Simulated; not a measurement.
# What PBE and PBE0 cost for P5

P5 has 5 atoms, and is taken here with a charge of −1 and with spin multiplicity 3, which need not be its ground state. A run at the PBE0-D4/def2-TZVPD level (215 basis functions) took 32 s, on 4 threads of an Arm Neoverse V1. Every run below took under a minute.

Neighbour distances: P–P 2.10 Å. Single points, computed with an electronic-structure code. Settings: def2-TZVPD (215 functions); unrestricted; no search from other starts. Hardware for each run: 4 threads of an Arm Neoverse V1.
- PBE-D4 (started from an earlier run): 13 s; energy −1706.11417 hartree
- r²SCAN-D4 (started from an earlier run): 32 s; energy −1706.74717 hartree
- PBE0-D4: 32 s; energy −1706.23809 hartree

No ratio to PBE-D4 is drawn for r²SCAN-D4 or PBE0-D4, because of different settings or a start from an earlier run. The highest filled level lies above zero in at least one run, where the extra charge is then held only by the finite basis.

The PBE0-D4 run was launched with `dft run in.yaml --threads 4 --pin off --events-out ev --progress --plain --max-ram 3916MiB`.

Times are wall-clock times, each measured once on a shared host, where other jobs can slow it. The program was a development build of December 2026, and later builds may differ in speed. The results hold for the settings shown, and need not be converged.
